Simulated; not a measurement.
# How long does PBE0 take for InH2SCl3?

InH2SCl3 has 7 atoms, and is taken here as neutral and with spin multiplicity 1. A geometry optimisation at the PBE0-D4/def2-SVP level (108 basis functions) needed 22 s, on 4 threads of an Arm Neoverse V1. Every run below took under a minute.

Neighbour distances at the start: In–Cl 2.32 to 2.33 Å, In–S 2.45 Å, Cl–H 1.34 Å, S–H 1.36 Å. No bond of normal length joins InHSCl2 and HCl, which come within 2.60 Å. Geometry optimisation, run with an electronic-structure code. Settings: def2-SVP (108 functions); core potential. PBE0-D4 took 22 s on 4 threads of an Arm Neoverse V1. Result: energy −1969.13225 hartree, dipole 2.75 D.

Neighbour distances at the start: In–Cl 2.35 Å, In–S 2.46 Å, Cl–H 1.34 Å, S–H 1.37 Å. No bond of normal length joins InHSCl2 and HCl, which come within 2.60 Å. Geometry optimisation, computed with an electronic-structure code. Settings: def2-SVP (108 functions); core potential. PBE took 29 s on 2 threads of an Arm Neoverse V2. Result: energy −1968.97418 hartree, dipole 2.52 D.

The PBE0-D4 run was launched with `dft run input.yaml --threads 4 --pin off --max-ram 5120MiB --backend cpu --events-out ev --progress --plain --runs-dir out`.

Times are wall-clock times, each measured once on a host shared with other jobs, which makes it rough. The times of the program are those of a development build of December 2026. Unless noted, its times include a search for a lower state from other starts. The results hold for the settings shown, and need not be converged.
